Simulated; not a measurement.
# The cost of calculations on Ge5Si

The system is a crystal of composition Ge5Si. A run at the r²SCAN level (12 atoms, 12×12×2 k mesh) needed 2.0 min, on 1 thread of an Arm Neoverse V2. Every run below took under five minutes.

Cell: 12 atoms, space group P-3m1, edges of 4.035, 4.035 and 19.775 Å, angles of 90°, 90° and 120°, 23.24 Å³ per atom. Single points with forces and stress, computed with an electronic-structure code. Settings: no spin polarisation. Each one ran with 1 thread of an Arm Neoverse V2.

| Method | Basis | k mesh | Gap (eV) | Pressure (GPa) | Largest force (eV/Å) | Wall time |
| --- | --- | --- | --- | --- | --- | --- |
| PBE | PAW, 420 eV | 6×6×1 | none | 0.1 | 0.017 | 11 s |
| r²SCAN | PAW, 500 eV | 12×12×2 | 0.24 | −2.7 | 0.088 | 2.0 min |

No ratio is drawn from the two times, since the runs differ in settings.

The r²SCAN run was launched with `dft run input.yaml --threads 1 --pin off --max-ram 2560MiB --backend cpu --events-out ev --progress --plain --runs-dir out`.

Each time is the wall time of a single run on a shared host, where other jobs can slow it. The program was a development build of December 2026, and later builds may differ in speed. Gaps are read on the k mesh, which can miss the band edges. Results belong to these settings; their convergence is not shown here.
